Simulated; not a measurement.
# The cost of calculations on AcCuO2

The system is a crystal of composition AcCuO2. A run at the r²SCAN level (4 atoms, 10×10×10 k mesh) finished in 21 s, on 2 threads of an Intel Xeon Platinum 8559C (Emerald Rapids). Every run below took under a minute.

Cell: 4 atoms, space group R-3m, edges of 5.139 Å, angles of 44.2°, 15.00 Å³ per atom. Single points with forces, stress and populations, computed with an electronic-structure code. Settings: plane waves to 600 eV with PAW; a 10×10×10 k mesh; no spin polarisation. Each one ran with 2 threads of an Intel Xeon Platinum 8559C (Emerald Rapids).

| Method | Gap (eV) | Pressure (GPa) | Largest force (eV/Å) | Wall time | Notes |
| --- | --- | --- | --- | --- | --- |
| LDA | 0.49 | −9.2 | 0.076 | 10 s |  |
| PBEsol | 0.46 | −5.5 | 0.035 | 12 s |  |
| r²SCAN | 0.99 | −2.3 | 0.032 | 21 s | also fields on a grid |

No ratio to LDA is drawn for r²SCAN, since the runs differ in settings. The gap is 0.50 eV wider with r²SCAN than with LDA.

The r²SCAN run was launched with `dft run input.yaml --threads 2 --pin off --max-ram 3072MiB --backend cpu --events-out ev --progress --plain --runs-dir out`.

Each time is the wall time of a single run on a host shared with other jobs, which makes it rough. The program was a development build of December 2026, and later builds may differ in speed. Gaps are read on the k mesh, which can miss the band edges. Results belong to these settings; their convergence is not shown here.
